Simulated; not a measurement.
# V5H17O21 at 3 levels of theory: results, times and hardware

V5H17O21 has 43 atoms, and is taken here with a charge of −1 and with spin multiplicity 2. A run at the PBE0-D4/def2-SVP level (534 basis functions) finished in 23 s, on one NVIDIA H100 GPU and 2 threads of an AMD EPYC 7R13 (Zen 3). Every run below took under a minute.

Neighbour distances: V–V 3.42 Å, V–O 1.60 to 1.89 Å, O–H 0.97 to 1.06 Å. No bond of normal length joins its 5 pieces, which come within 1.42 Å. Single points, run with an electronic-structure code. Settings: def2-SVP (534 functions); unrestricted; no search from other starts; density fitting. Hardware for each run: one NVIDIA H100 GPU and 2 threads of an AMD EPYC 7R13 (Zen 3).

| Method | Energy (hartree) | Wall time | Notes |
| --- | --- | --- | --- |
| BLYP-D4 | −6309.39098 | 13 s | started from an earlier run |
| PBE-D4 | −6306.66234 | 15 s | started from an earlier run |
| PBE0-D4 | −6306.38011 | 23 s |  |

No ratio to PBE-D4 is drawn for PBE0-D4, since the runs differ in settings.

The PBE0-D4 run was launched with `dft run in.yaml --threads 2 --pin off --events-out ev --progress --plain --max-ram 22528MiB --backend cuda --devices 0, --max-vram 18GiB`.

Times are wall-clock times, each measured once on a host shared with other jobs, which makes it rough. Other jobs may have used the GPU too. The times of the program are those of a development build of December 2026. The results hold for the settings shown, and need not be converged.
